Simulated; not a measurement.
# Timings for BSiH5SeS: BLYP, CCSD(T) and more

BSiH5SeS (SMILES SB[SiH2][SeH]) has 9 atoms, and is taken here as neutral and with spin multiplicity 1. A run at the CCSD(T)/def2-TZVPP level (233 basis functions) finished in 68 s, on 4 threads of an Intel Xeon Platinum 8375C (Ice Lake).

Neighbour distances include: Si–Se 2.29 Å, B–S 1.76 Å, B–Si 2.01 Å, Se–H 1.47 Å. Single points, run with an electronic-structure code. Each run used 4 threads of an Intel Xeon Platinum 8375C (Ice Lake).

| Method | Basis | Energy (hartree) | Correlation energy (hartree) | HOMO–LUMO gap (eV) | Dipole (D) | Wall time | Notes |
| --- | --- | --- | --- | --- | --- | --- | --- |
| BLYP-D4 | def2-TZVPP (233 functions) | −3117.18901 | – | 2.93 | – | 1.8 s |  |
| revPBE-D4 | def2-TZVPP (233 functions) | −3116.84771 | – | 2.94 | – | 1.7 s |  |
| B97M-V | def2-TZVPP (233 functions) | −3116.56314 | – | 3.45 | – | 6.0 s |  |
| r²SCAN-D4 | def2-TZVPP (233 functions) | −3117.08222 | – | 3.37 | 2.18 | 3.5 s | also forces |
| HSE06-D4 | def2-TZVPP (233 functions) | −3116.57428 | – | 4.14 | – | 3.2 s |  |
| PBE0-D4 | def2-TZVPP (233 functions) | −3116.58794 | – | 4.92 | – | 2.7 s |  |
| r²SCAN0-D4 | def2-TZVPP (233 functions) | −3117.06684 | – | 5.21 | – | 4.1 s |  |
| B2PLYP | def2-TZVPP (233 functions) | −3116.50442 | – | – | – | 4.5 s | 20 frozen orbitals |
| MP2 | def2-QZVPP (436 functions) | −3115.05619 | −1.01252 | – | – | 16 s | 20 frozen orbitals |
| RPA@PBE | def2-TZVPP (233 functions) | −3115.07693 | −1.16174 | – | – | 3.5 s | 20 frozen orbitals |
| CCSD(T) | def2-TZVPP (233 functions) | −3114.73653 | −0.76122 | – | – | 68 s | 20 frozen orbitals |

At the same numerical settings on the same kind of machine, B2PLYP/def2-TZVPP took about 2.5 times as long as BLYP-D4/def2-TZVPP, RPA@PBE/def2-TZVPP about 1.9 times and CCSD(T)/def2-TZVPP about 38 times. No ratio to BLYP-D4/def2-TZVPP is drawn for r²SCAN-D4/def2-TZVPP or MP2/def2-QZVPP, since the runs differ in settings.

The CCSD(T)/def2-TZVPP run was launched with `dft run in.yaml --threads 4 --pin off --events-out ev --progress --plain --max-ram 10444MiB`.

Each time is the wall time of a single run on a shared host, where other jobs can slow it. The times of the program are those of a development build of December 2026. Unless noted, its times include a search for a lower state from other starts. Results belong to these settings; their convergence is not shown here.
